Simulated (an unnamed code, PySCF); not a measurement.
# Timings for Si3NH7S: r²SCAN, MP2 and more

Si3NH7S (SMILES [SiH3]N[Si]S[SiH3]) has 12 atoms, and is taken here as neutral and with spin multiplicity 1. A run at the MP2/def2-TZVPP level (297 basis functions) finished in 29 s in the unnamed code, on 2 threads of an AMD EPYC (Zen 3).

Neighbour distances: Si–S 2.16 to 2.20 Å, Si–N 1.74 to 1.76 Å, Si–H 1.49 Å, N–H 1.02 Å. Single points, run with the unnamed code. Hardware for each run: 2 threads of an AMD EPYC (Zen 3).
- MP2 (def2-TZVPP, 297 functions; 21 frozen orbitals): 29 s; energy −1323.74310 hartree, correlation energy −0.74084 hartree
- CCSD(T) (def2-SVP, 121 functions; 21 frozen orbitals): 30 s; energy −1323.15750 hartree, correlation energy −0.67251 hartree

No cost ratio is given, since the runs differ in settings.

Another geometry was used too. Neighbour distances: Si–S 2.15 to 2.18 Å, Si–N 1.74 to 1.76 Å, Si–H 1.49 Å, N–H 1.02 Å. NMR calculation with field gradients, computed with PySCF 2.14.0 (with in-house routines). Settings: pcSseg-2 (306 functions); density fitting; PBE0. Result: mean H shielding 26.32 ppm, HOMO–LUMO gap 5.10 eV.

Another geometry was used too. Neighbour distances: Si–S 2.13 to 2.21 Å, Si–N 1.72 to 1.74 Å, Si–H 1.45 to 1.47 Å, N–H 1.01 Å. Single point, run with the unnamed code. Settings: def2-SVP (121 functions); no search from other starts. r²SCAN-D4 took 5.4 s on 2 threads of an AMD EPYC (Zen 3). Result: energy −1325.11464 hartree.

The MP2/def2-TZVPP run was launched with `dft run input.yaml --threads 2 --pin off --max-ram 4350MiB --events-out events.jsonl --progress --plain --runs-dir runs`.

Each time is the wall time of a single run on a host shared with other jobs, which makes it rough. The unnamed code was a development build of December 2026, and later builds may differ in speed. Unless noted, its times include a search for a lower state from other starts. Results belong to these settings; their convergence is not shown here.
